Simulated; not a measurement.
# What PBE and HSE06 cost for CdSiP2

The system is a periodic cell of composition CdSiP2. A run at the HSE06 level (64 atoms, 1×1×1 shifted k mesh) took 64 s, on one NVIDIA H100 GPU and 2 threads of an AMD EPYC 7R13 (Zen 3).

Cell: 64 atoms, space group P1, edges of 11.289, 11.289 and 10.501 Å, angles of 90°, 20.91 Å³ per atom. Single points with forces, populations and analysis of states, run with an electronic-structure code. Settings: plane waves to 420 eV with PAW; a 1×1×1 shifted k mesh; no spin polarisation; symmetry off. Each run used one NVIDIA H100 GPU and 2 threads of an AMD EPYC 7R13 (Zen 3).

| Method | Gap (eV) | Largest force (eV/Å) | Wall time | Notes |
| --- | --- | --- | --- | --- |
| PBE | 1.33 | 16.199 | 8.6 s |  |
| HSE06 | 2.01 | 16.633 | 64 s | also fields on a grid |

No cost ratio is given, since the runs differ in settings. The gap is 0.68 eV wider with HSE06 than with PBE. The forces show that the atoms are well away from equilibrium.

The HSE06 run was launched with `dft run in.yaml --threads 2 --pin off --max-ram 20900MiB --runs-dir r --events-out ev --progress --plain --backend cuda --devices 0, --max-vram 18GiB`.

Times are wall-clock times, each measured once on a host shared with other jobs, which makes it rough. Other jobs may have used the GPU too. The times of the program are those of a development build of December 2026. Gaps are read on the k mesh, which can miss the band edges. The results hold for the settings shown, and need not be converged.
